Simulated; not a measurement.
# The cost of calculations on TiHSF3

TiHSF3 has 6 atoms, and is taken here as neutral and with spin multiplicity 1. A run at the CCSD(T)/def2-SVP level (96 basis functions) finished in 7.8 s, on 2 threads of an Intel Xeon 6975P-C (Granite Rapids).

Neighbour distances: Ti–S 2.34 Å, Ti–F 1.72 to 2.10 Å, S–F 1.74 Å, Ti–H 1.66 Å. Single points, computed with an electronic-structure code. Hardware for each run: 2 threads of an Intel Xeon 6975P-C (Granite Rapids).

| Method | Basis | Energy (hartree) | Correlation energy (hartree) | Wall time | Notes |
| --- | --- | --- | --- | --- | --- |
| MP2 | def2-TZVPP (213 functions) | −1546.44202 | −1.35741 | 4.8 s | 13 frozen orbitals |
| CCSD(T) | def2-SVP (96 functions) | −1545.48928 | −1.05731 | 7.8 s | 13 frozen orbitals |

No cost ratio is given, since the runs differ in settings.

Another geometry was used too. Neighbour distances: Ti–S 2.34 Å, Ti–F 1.70 to 2.23 Å, S–F 1.77 Å, Ti–H 1.58 Å. Single point, run with an electronic-structure code. Settings: def2-SVP (96 functions); no search from other starts. r²SCAN-D4 took 1.0 s on 2 threads of an Intel Xeon 6975P-C (Granite Rapids). Result: energy −1547.26594 hartree, HOMO–LUMO gap 2.72 eV.

The CCSD(T)/def2-SVP run was launched with `dft run input.yaml --threads 2 --pin off --max-ram 5220MiB --events-out events.jsonl --progress --plain --runs-dir runs`.

Times are wall-clock times, each measured once on a shared host, where other jobs can slow it. The program was a development build of December 2026, and later builds may differ in speed. Unless noted, its times include a search for a lower state from other starts. Results belong to these settings; their convergence is not shown here.
